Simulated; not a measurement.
# How long does r²SCAN take for CH5OSi?

CH5OSi (SMILES C.O[Si]) has 8 atoms, and is taken here as neutral and with spin multiplicity 2. A run at the r²SCAN-D4/def2-SVP level (71 basis functions) finished in 3.9 s, on 1 thread of an Intel Xeon Platinum 8259CL (Cascade Lake). Every run below took under ten seconds.

Neighbour distances: Si–O 1.65 Å, O–H 0.96 Å, C–H 1.08 to 1.09 Å. No bond of normal length joins CH4 and SiHO, which come within 2.94 Å. Single points, computed with an electronic-structure code. Settings: unrestricted. Hardware for each run: 1 thread of an Intel Xeon Platinum 8259CL (Cascade Lake).

| Method | Basis | Energy (hartree) | Wall time | Notes |
| --- | --- | --- | --- | --- |
| r²SCAN-D4 | def2-SVP (71 functions) | −405.50940 | 3.9 s | no search from other starts |
| HF | STO-3G (24 functions) | −399.67242 | 0.42 s |  |

No cost ratio is given, since the runs differ in settings.

The r²SCAN-D4/def2-SVP run was launched with `dft run input.yaml --threads 1 --pin off --max-ram 2610MiB --events-out events.jsonl --progress --plain --runs-dir runs`.

Each time is the wall time of a single run on a host shared with other jobs, which makes it rough. The program was a development build of December 2026, and later builds may differ in speed. Unless noted, its times include a search for a lower state from other starts. Results belong to these settings; their convergence is not shown here.
